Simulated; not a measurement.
# How long does CCSD(T) take for SiH4OF?

SiH4OF has 7 atoms, and is taken here as neutral and with spin multiplicity 2. A run at the CCSD(T)/def2-TZVPP level (160 basis functions) took 45 s, on 4 threads of an Arm Neoverse V1. Every run below took under a minute.

Neighbour distances: Si–F 1.60 Å, Si–O 1.63 Å, Si–H 1.47 to 1.48 Å, O–H 0.96 Å. No bond of normal length joins H and SiH3OF, which come within 2.69 Å. The geometry need not be a minimum. Single points, computed with an electronic-structure code. Settings: unrestricted. Each run used 4 threads of an Arm Neoverse V1.

| Method | Basis | Energy (hartree) | Correlation energy (hartree) | Wall time | Notes |
| --- | --- | --- | --- | --- | --- |
| LDA | def2-TZVPP (160 functions) | −464.68934 | – | 0.65 s |  |
| PBE-D4 | def2-TZVPP (160 functions) | −466.73592 | – | 1.2 s |  |
| B97M-V | def2-TZVPP (160 functions) | −466.93081 | – | 11 s |  |
| r²SCAN-D4 | def2-TZVPP (160 functions) | −466.96245 | – | 2.6 s |  |
| HF | STO-3G (23 functions) | −459.71314 | – | 0.10 s |  |
| B3LYP-D4 | def2-TZVPP (160 functions) | −467.09884 | – | 1.8 s |  |
| PBE0-D4 | def2-TZVPP (160 functions) | −466.76781 | – | 1.7 s |  |
| ωB97M-V | def2-TZVPP (160 functions) | −466.98875 | – | 5.0 s |  |
| PBE-QIDH | def2-TZVPP (160 functions) | −466.66543 | – | 2.2 s | 7 frozen orbitals |
| MP2 | def2-QZVPP (304 functions) | −466.38404 | −0.67128 | 6.5 s | 7 frozen orbitals |
| RPA@PBE | def2-TZVPP (160 functions) | −466.64400 | −0.99201 | 2.2 s | 7 frozen orbitals |
| CCSD(T) | def2-TZVPP (160 functions) | −466.34671 | −0.65257 | 45 s | 7 frozen orbitals |

No ratio to PBE-D4/def2-TZVPP is drawn for the higher levels, because of different settings or searches for a lower state.

The CCSD(T)/def2-TZVPP run was launched with `dft run in.yaml --threads 4 --pin off --events-out ev --progress --plain --max-ram 9574MiB`.

Times are wall-clock times, each measured once on a host shared with other jobs, which makes it rough. The times of the program are those of a development build of December 2026. Unless noted, its times include a search for a lower state from other starts. Results belong to these settings; their convergence is not shown here.
